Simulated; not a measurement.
# IrRh at 2 levels of theory: results, times and hardware

The system is a crystal of composition IrRh. A relaxation of cell and atoms at the r²SCAN level (4 atoms, 12×12×12 k mesh) took 3.4 min, on 1 thread of an Arm Neoverse V1.

Starting cell: 4 atoms, space group P4/mmm, edges of 3.822 Å, angles of 90°, 13.96 Å³ per atom. Relaxation of cell and atoms, run with an electronic-structure code. Settings: plane waves to 500 eV with PAW; a 12×12×12 k mesh; no spin polarisation. r²SCAN took 3.4 min on 1 thread of an Arm Neoverse V1. Result: relaxed volume 13.95 Å³/atom, no gap.

Starting cell: 2 atoms, space group P4/mmm, edges of 2.726, 2.726 and 3.838 Å, angles of 90°, 14.26 Å³ per atom. Relaxation of cell and atoms, run with an electronic-structure code. Settings: plane waves to 420 eV with PAW; a 16×16×12 k mesh; no spin polarisation. PBE took 39 s on 1 thread of an Arm Neoverse V1. Result: relaxed volume 14.25 Å³/atom, no gap.

The r²SCAN run was launched with `dft run input.yaml --threads 1 --pin off --max-ram 2560MiB --backend cpu --events-out ev --progress --plain --runs-dir out`.

Each time is the wall time of a single run on a shared host, where other jobs can slow it. The times of the program are those of a development build of December 2026. Results belong to these settings; their convergence is not shown here.
